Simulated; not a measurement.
# Cd3 at 10 levels of theory: results, times and hardware

Cd3 has 3 atoms, and is taken here with a charge of +1 and with spin multiplicity 4, which need not be its ground state. A run at the CCSD(T)/def2-TZVP level (120 basis functions) took 17 s, on 4 threads of an Intel Xeon 6975P-C (Granite Rapids), building on an earlier run.

Neighbour distances: Cd–Cd 3.09 Å. Single points, run with an electronic-structure code. Settings: unrestricted. Each run used 4 threads of an Intel Xeon 6975P-C (Granite Rapids).

| Method | Basis | Energy (hartree) | Correlation energy (hartree) | Wall time | Notes |
| --- | --- | --- | --- | --- | --- |
| PBE | def2-TZVP (120 functions) | −502.98532 | – | 0.90 s | no search from other starts; core potential; started from an earlier run |
| revPBE | def2-TZVP (120 functions) | −503.13792 | – | 0.95 s | no search from other starts; core potential; started from an earlier run |
| r²SCAN | def2-TZVP (120 functions) | −503.14108 | – | 1.8 s | no search from other starts; core potential; started from an earlier run |
| HF | STO-3G (81 functions) | −16234.55029 | – | 0.85 s | no search from other starts |
| HSE06 | def2-TZVP (120 functions) | −502.95487 | – | 1.4 s | no search from other starts; core potential; started from an earlier run |
| PBE0 | def2-TZVP (120 functions) | −502.95635 | – | 7.0 s | core potential; started from an earlier run |
| ωB97X-V | def2-TZVP (120 functions) | −502.86468 | – | 4.6 s | no search from other starts; core potential; started from an earlier run |
| PBE-QIDH | def2-TZVP (120 functions) | −502.58578 | – | 2.4 s | no frozen orbitals; no search from other starts; core potential; started from an earlier run |
| RPA@PBE | def2-TZVP (120 functions) | −502.15679 | −1.87142 | 2.5 s | no frozen orbitals; no search from other starts; core potential; started from an earlier run |
| CCSD(T) | def2-TZVP (120 functions) | −501.72949 | −1.38267 | 17 s | no frozen orbitals; no search from other starts; core potential; started from an earlier run |

No ratio to PBE/def2-TZVP is drawn for the higher levels, because of different settings or a start from an earlier run.

The CCSD(T)/def2-TZVP run was launched with `dft run in.yaml --threads 4 --pin off --events-out ev --progress --plain --max-ram 3916MiB`.

Times are wall-clock times, each measured once on a shared host, where other jobs can slow it. The program was a development build of December 2026, and later builds may differ in speed. Unless noted, its times include a search for a lower state from other starts. The results hold for the settings shown, and need not be converged.
